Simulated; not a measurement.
# C2Ge: results and run times by method

C2Ge has 3 atoms, and is taken here as neutral and with spin multiplicity 3, which need not be its ground state. A run at the CCSDT(Q)/cc-pVDZ level (55 basis functions) needed 18 s, on one NVIDIA H100 GPU and 2 threads of an AMD EPYC 7R13 (Zen 3).

Neighbour distances: Ge–C 1.80 to 2.30 Å, C–C 1.28 Å. Single points, run with an electronic-structure code.

| Method | Basis | Energy (hartree) | Correlation energy (hartree) | Dipole (D) | Wall time | Hardware | Notes |
| --- | --- | --- | --- | --- | --- | --- | --- |
| PBE | cc-pVTZ (103 functions) | −2152.62303 | – | – | 9.0 s | 1 × NVIDIA H100 + 2 threads, AMD EPYC 7R13 (Zen 3) | unrestricted |
| r²SCAN | cc-pVTZ (103 functions) | −2152.97492 | – | 0.97 | 21 s | 1 × NVIDIA H100 + 2 threads, AMD EPYC 7R13 (Zen 3) | unrestricted; also forces |
| HF | cc-pVTZ (103 functions) | −2150.94026 | – | – | 18 s | 1 thread, AMD EPYC 7R13 (Zen 3) | unrestricted |
| B3LYP | cc-pVTZ (103 functions) | −2153.07409 | – | – | 18 s | 1 × NVIDIA H100 + 2 threads, AMD EPYC 7R13 (Zen 3) | unrestricted |
| HSE06 | cc-pVDZ (55 functions) | −2152.57735 | – | – | 6.0 s | 1 thread, AMD EPYC 7R13 (Zen 3) | unrestricted |
| ωB97X-V | cc-pVTZ (103 functions) | −2152.79605 | – | – | 26 s | 1 × NVIDIA H100 + 2 threads, AMD EPYC 7R13 (Zen 3) | unrestricted |
| B2PLYP | cc-pVTZ (103 functions) | −2152.55059 | – | – | 28 s | 1 × NVIDIA H100 + 2 threads, AMD EPYC 7R13 (Zen 3) | 16 frozen orbitals; unrestricted |
| RPA@PBE | cc-pVTZ (103 functions) | −2151.48918 | −0.60843 | – | 28 s | 1 × NVIDIA H100 + 2 threads, AMD EPYC 7R13 (Zen 3) | 16 frozen orbitals; unrestricted |
| CCSD(T) | cc-pVTZ (103 functions) | −2151.32632 | −0.40290 | – | 40 s | 1 × NVIDIA H100 + 2 threads, AMD EPYC 7R13 (Zen 3) | 16 frozen orbitals; restricted open-shell; also forces |
| CCSDT(Q) | cc-pVDZ (55 functions) | −2151.18141 | −0.31891 | – | 18 s | 1 × NVIDIA H100 + 2 threads, AMD EPYC 7R13 (Zen 3) | 16 frozen orbitals; unrestricted |

No ratio to PBE/cc-pVTZ is drawn for the higher levels, because of different hardware or settings or searches for a lower state. ⟨S²⟩ of the unrestricted determinant reaches 2.51, against 2.00 for a pure spin state. The T1 diagnostic reaches 0.095, so coupled cluster is less dependable here than usual.

The CCSDT(Q)/cc-pVDZ run was launched with `dft run in.yaml --threads 2 --pin off --events-out ev --progress --plain --max-ram 24576MiB --backend cuda --devices 0, --max-vram 18GiB`.

Times are wall-clock times, each measured once on a shared host, where other jobs can slow it. Other jobs may have used the GPU too. The program was a development build of December 2026, and later builds may differ in speed. Unless noted, its times include a search for a lower state from other starts. The results hold for the settings shown, and need not be converged.
